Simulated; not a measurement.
# CH6BFO2Si at 8 levels of theory: results, times and hardware

CH6BFO2Si (SMILES B[Si](O)(F)OC) has 12 atoms, and is taken here as neutral and with spin multiplicity 1. A run at the CCSD(T)/def2-TZVPP level (281 basis functions) took 5.5 min, on 4 threads of an Arm Neoverse V2.

Neighbour distances include: Si–F 1.61 Å, Si–O 1.63 Å, B–Si 2.00 Å, C–O 1.41 Å. Single points, run with an electronic-structure code. Each run used 4 threads of an Arm Neoverse V2.

| Method | Basis | Energy (hartree) | Correlation energy (hartree) | HOMO–LUMO gap (eV) | Dipole (D) | Wall time | Notes |
| --- | --- | --- | --- | --- | --- | --- | --- |
| PBE-D4 | def2-TZVPP (281 functions) | −606.11589 | – | 3.23 | 1.61 | 2.9 s | also forces |
| r²SCAN-D4 | def2-TZVPP (281 functions) | −606.43876 | – | 3.90 | 1.63 | 5.5 s | also forces |
| PBE0-D4 | def2-TZVPP (281 functions) | −606.15999 | – | 5.71 | – | 3.4 s |  |
| ωB97M-V | def2-TZVPP (281 functions) | −606.49640 | – | 9.98 | 1.66 | 11 s | also forces |
| ωB97X-V | def2-TZVPP (281 functions) | −606.47502 | – | 10.41 | – | 8.0 s |  |
| B2PLYP | def2-TZVPP (281 functions) | −606.29141 | – | – | – | 6.0 s | 10 frozen orbitals |
| MP2 | def2-QZVPP (535 functions) | −605.65613 | −1.19763 | – | – | 24 s | 10 frozen orbitals |
| CCSD(T) | def2-TZVPP (281 functions) | −605.61765 | −1.18414 | – | – | 5.5 min | 10 frozen orbitals |

At the same numerical settings on the same kind of machine, r²SCAN-D4/def2-TZVPP took about 1.9 times as long as PBE-D4/def2-TZVPP, and ωB97M-V/def2-TZVPP about 3.8 times. No ratio to PBE-D4/def2-TZVPP is drawn for the other higher levels, since the runs differ in settings.

The CCSD(T)/def2-TZVPP run was launched with `dft run in.yaml --threads 4 --pin off --events-out ev --progress --plain --max-ram 10444MiB`.

Times are wall-clock times, each measured once on a host shared with other jobs, which makes it rough. The program was a development build of December 2026, and later builds may differ in speed. Unless noted, its times include a search for a lower state from other starts. The results hold for the settings shown, and need not be converged.
